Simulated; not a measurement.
# Timings for YGaAs2: PBE and r²SCAN

The system is a crystal of composition YGaAs2. A relaxation of cell and atoms at the r²SCAN level (4 atoms, 4×4×4 k mesh) took 2.3 min, on 1 thread of an Intel Xeon at 2.5 GHz (Skylake/Cascade Lake). Every run below took under five minutes.

Starting cell: 4 atoms, space group P-4m2, edges of 4.416, 4.416 and 6.297 Å, angles of 90°, 30.70 Å³ per atom. Relaxation of cell and atoms, run with an electronic-structure code. Settings: plane waves to 500 eV with PAW; a 4×4×4 k mesh; no spin polarisation. r²SCAN took 2.3 min on 1 thread of an Intel Xeon at 2.5 GHz (Skylake/Cascade Lake). Result: relaxed volume 28.31 Å³/atom, gap 0.32 eV.

Starting cell: 4 atoms, space group P-4m2, edges of 4.475, 4.475 and 6.379 Å, angles of 90°, 31.95 Å³ per atom. Relaxation of cell and atoms, run with an electronic-structure code. Further output: fields on a grid. Settings: plane waves to 420 eV with PAW; a 10×10×8 k mesh; no spin polarisation. PBE took 2.3 min on 1 thread of an Intel Xeon 6975P-C (Granite Rapids). Result: relaxed volume 28.88 Å³/atom, no gap.

The r²SCAN run was launched with `dft run input.yaml --threads 1 --pin off --max-ram 2560MiB --backend cpu --events-out ev --progress --plain --runs-dir out`.

Times are wall-clock times, each measured once on a host shared with other jobs, which makes it rough. The program was a development build of December 2026, and later builds may differ in speed. Gaps are read on the k mesh, which can miss the band edges. The results hold for the settings shown, and need not be converged.
